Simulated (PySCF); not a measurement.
# C3H9LaN6: results and run times by method

C3H9LaN6 has 19 atoms, and is taken here as neutral and with spin multiplicity 1. A run at the B3LYP level (204 basis functions) finished in 22 s in PySCF, on 4 threads of an Arm Neoverse V1, building on an earlier run. Every run below took under a minute.

Neighbour distances include: La–N 2.55 Å, La–C 2.96 Å, C–N 1.34 Å, N–H 1.02 Å. Single points with forces, computed with PySCF 2.14.0. Settings: La lcecp-1-SVP with ECP46, N def2-SVP, C def2-SVP, H def2-SVP (204 functions); density fitting; started from an earlier run. Each one ran with 4 threads of an Arm Neoverse V1.

| Method | Energy (hartree) | HOMO–LUMO gap (eV) | Wall time |
| --- | --- | --- | --- |
| M06-L | −479.64048 | 4.60 | 31 s |
| B3LYP | −479.70037 | 5.63 | 22 s |
| CAM-B3LYP | −479.43994 | 8.26 | 27 s |
| ωB97X | −479.57626 | 10.32 | 28 s |

No ratio to M06-L is drawn for B3LYP, CAM-B3LYP or ωB97X, because of a start from an earlier run.

The B3LYP run was launched with `OMP_NUM_THREADS=4 python run.py`.

Each time is the wall time of a single run on a host shared with other jobs, which makes it rough. The results hold for the settings shown, and need not be converged.
